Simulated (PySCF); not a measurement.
How long does ωB97X-D take for C8H11NO?

C8H11NO (SMILES CCC12CCC(C#N)C1O2) has 21 atoms, and is taken here as neutral and with spin multiplicity 1. An NMR calculation at the ωB97X-D/pcSseg-1 level (225 basis functions) finished in 76 s in PySCF, on 1 thread of an Arm Neoverse V1. Every run below took under five minutes.

Neighbour distances: C–O 1.40 to 1.41 Å, C–N 1.14 Å, C–C 1.44 to 1.55 Å, C–H 1.08 to 1.09 Å. NMR calculation, run with PySCF 2.14.0 (with in-house routines). Settings: pcSseg-1 (225 functions); density fitting; continuum solvent, acetonitrile. ωB97X-D took 76 s on 1 thread of an Arm Neoverse V1. Result: mean C shielding 138.7 ppm, mean H shielding 29.87 ppm, HOMO–LUMO gap 12.31 eV.

Another geometry was used too. Neighbour distances: C–O 1.40 to 1.41 Å, C–N 1.15 Å, C–C 1.45 to 1.55 Å, C–H 1.09 to 1.10 Å. Single point, run with PySCF 2.14.0 (with in-house routines). Settings: def2-SVP (195 functions); density fitting. B97-D took 37 s on 1 thread of an Arm Neoverse V1. Result: energy −440.74491 hartree, HOMO–LUMO gap 6.32 eV, dipole 2.68 D.

Each time is the wall time of a single run on a host shared with other jobs, which makes it rough. Results belong to these settings; their convergence is not shown here.
